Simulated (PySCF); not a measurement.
# What PBE and PBE0 cost for C2H4F2S

C2H4F2S (SMILES FCSCF) has 9 atoms, and is taken here as neutral and with spin multiplicity 1. A run at the PBE0/def2-SVP level (94 basis functions) needed 36 s in PySCF, on 1 thread of an Arm Neoverse V1. Every run below took under five minutes.

Neighbour distances: C–S 1.82 Å, C–F 1.36 Å, C–H 1.09 Å. Single points with forces, computed with PySCF 2.14.0. Hardware for each run: 1 thread of an Arm Neoverse V1.

| Method | Basis | Energy (hartree) | HOMO–LUMO gap (eV) | Dipole (D) | Wall time | Notes |
| --- | --- | --- | --- | --- | --- | --- |
| PBE | def2-TZVP (185 functions) | −676.14829 | 5.64 | 0.09 | 2.1 min |  |
| TPSS | cc-pVDZ (94 functions) | −676.53673 | 6.19 | 0.02 | 67 s |  |
| HF | def2-SVP (94 functions) | −674.09907 | 15.20 | 0.33 | 6.6 s |  |
| B3LYP | 6-31G* (87 functions) | −676.46099 | 7.60 | 0.05 | 34 s | Cartesian functions |
| PBE0 | def2-SVP (94 functions) | −675.71125 | 8.44 | 0.12 | 36 s |  |

At the same numerical settings on the same kind of machine, PBE0/def2-SVP took about 5.4 times as long as HF/def2-SVP. No ratio to HF/def2-SVP is drawn for B3LYP/6-31G*, since the runs differ in settings.

The PBE0/def2-SVP run was launched with `OMP_NUM_THREADS=1 python calc.py`.

Each time is the wall time of a single run on a host shared with other jobs, which makes it rough. Results belong to these settings; their convergence is not shown here.
